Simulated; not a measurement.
# Nb2AgS4 at 2 levels of theory: results, times and hardware

The system is a crystal of composition Nb2AgS4. A relaxation of cell and atoms at the r²SCAN level (7 atoms, 12×12×4 k mesh) finished in 6.6 min, on 1 thread of an AMD EPYC 7R43 (Zen 3). Every run below took under ten minutes.

Starting cell: 7 atoms, space group P3m1, edges of 3.398, 3.398 and 13.606 Å, angles of 90°, 90° and 120°, 19.43 Å³ per atom. Relaxations of cell and atoms, run with an electronic-structure code. Settings: a 12×12×4 k mesh; no spin polarisation.

| Method | Basis | Relaxed volume (Å³/atom) | Gap (eV) | Wall time | Hardware |
| --- | --- | --- | --- | --- | --- |
| PBE | PAW, 420 eV | 19.94 | none | 3.4 min | 1 thread, Arm Neoverse V1 |
| r²SCAN | PAW, 500 eV | 19.31 | none | 6.6 min | 1 thread, AMD EPYC 7R43 (Zen 3) |

No cost ratio is given, since the runs differ in hardware and settings.

The r²SCAN run was launched with `dft run input.yaml --threads 1 --pin off --max-ram 2560MiB --backend cpu --events-out ev --progress --plain --runs-dir out`.

Times are wall-clock times, each measured once on a shared host, where other jobs can slow it. The times of the program are those of a development build of December 2026. The results hold for the settings shown, and need not be converged.
